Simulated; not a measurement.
# The cost of calculations on YPd5

The system is a crystal of composition YPd5. A relaxation of cell and atoms at the r²SCAN level (6 atoms, 12×12×8 k mesh) finished in 8.0 min, on 1 thread of an Arm Neoverse V1. Every run below took under ten minutes.

Starting cell: 6 atoms, space group P6/mmm, edges of 5.394, 5.394 and 4.368 Å, angles of 90°, 90° and 120°, 18.34 Å³ per atom. Relaxation of cell and atoms, computed with an electronic-structure code. Settings: plane waves to 500 eV with PAW; a 12×12×8 k mesh; no spin polarisation. r²SCAN took 8.0 min on 1 thread of an Arm Neoverse V1. Result: relaxed volume 17.70 Å³/atom, no gap.

Starting cell: 6 atoms, space group P6/mmm, edges of 5.342, 5.342 and 4.337 Å, angles of 90°, 90° and 120°, 17.87 Å³ per atom. Relaxation of cell and atoms, computed with an electronic-structure code. Settings: plane waves to 420 eV with PAW; a 12×12×8 k mesh; no spin polarisation. PBEsol took 3.9 min on 1 thread of an Arm Neoverse V1. Result: relaxed volume 17.30 Å³/atom, no gap.

The r²SCAN run was launched with `dft run input.yaml --threads 1 --pin off --max-ram 2560MiB --backend cpu --events-out ev --progress --plain --runs-dir out`.

Times are wall-clock times, each measured once on a host shared with other jobs, which makes it rough. The times of the program are those of a development build of December 2026. Results belong to these settings; their convergence is not shown here.
